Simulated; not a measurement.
# CBCl2NO: results and run times by method

CBCl2NO has 6 atoms, and is taken here with a charge of −1 and with spin multiplicity 2. A run at the PBE0-D4/def2-TZVPD level (243 basis functions) finished in 7.5 s, on 4 threads of an Arm Neoverse V2, building on an earlier run. Every run below took under ten seconds.

Neighbour distances: B–Cl 1.76 Å, C–O 1.17 Å, C–N 1.20 Å, B–N 1.40 Å. Single points, computed with an electronic-structure code. Settings: def2-TZVPD (243 functions); unrestricted; no search from other starts; started from an earlier run. Each run used 4 threads of an Arm Neoverse V2.
- PBE-D4: 4.6 s; energy −1112.99618 hartree
- r²SCAN-D4: 9.5 s; energy −1113.42339 hartree
- PBE0-D4: 7.5 s; energy −1113.06314 hartree

No ratio to PBE-D4 is drawn for r²SCAN-D4 or PBE0-D4, because of a start from an earlier run. The highest filled level lies above zero in at least one run, where the extra charge is then held only by the finite basis.

The PBE0-D4 run was launched with `dft run in.yaml --threads 4 --pin off --events-out ev --progress --plain --max-ram 3916MiB`.

Each time is the wall time of a single run on a shared host, where other jobs can slow it. The times of the program are those of a development build of December 2026. Results belong to these settings; their convergence is not shown here.
